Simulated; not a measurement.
How long does r²SCAN take for GaSiH2Cl2?

GaSiH2Cl2 has 6 atoms, and is taken here with a charge of +1 and with spin multiplicity 1. A run at the r²SCAN-D4/def2-SVP level (96 basis functions) took 3.6 s, on 1 thread of an Arm Neoverse V1. Every run below took under ten seconds.

Neighbour distances: Ga–Cl 2.66 to 2.71 Å, Si–Cl 2.09 to 2.11 Å. No bond of normal length joins GaSiCl2, H and H, which come within 0.81 Å. Single points, computed with an electronic-structure code. Hardware for each run: 1 thread of an Arm Neoverse V1.

Method     Basis                    Energy (hartree)  HOMO–LUMO gap (eV)  Wall time  Notes
r²SCAN-D4  def2-SVP (96 functions)  −3135.01026       3.19                3.6 s      no search from other starts
HF         STO-3G (47 functions)    −3096.62977       –                   3.3 s

No ratio is drawn from the two times, since the runs differ in settings.

The r²SCAN-D4/def2-SVP run was launched with:
    dft run input.yaml --threads 1 --pin off --max-ram 2610MiB --events-out events.jsonl --progress --plain --runs-dir runs

Each time is the wall time of a single run on a shared host, where other jobs can slow it. The program was a development build of December 2026, and later builds may differ in speed. Unless noted, its times include a search for a lower state from other starts. Results belong to these settings; their convergence is not shown here.
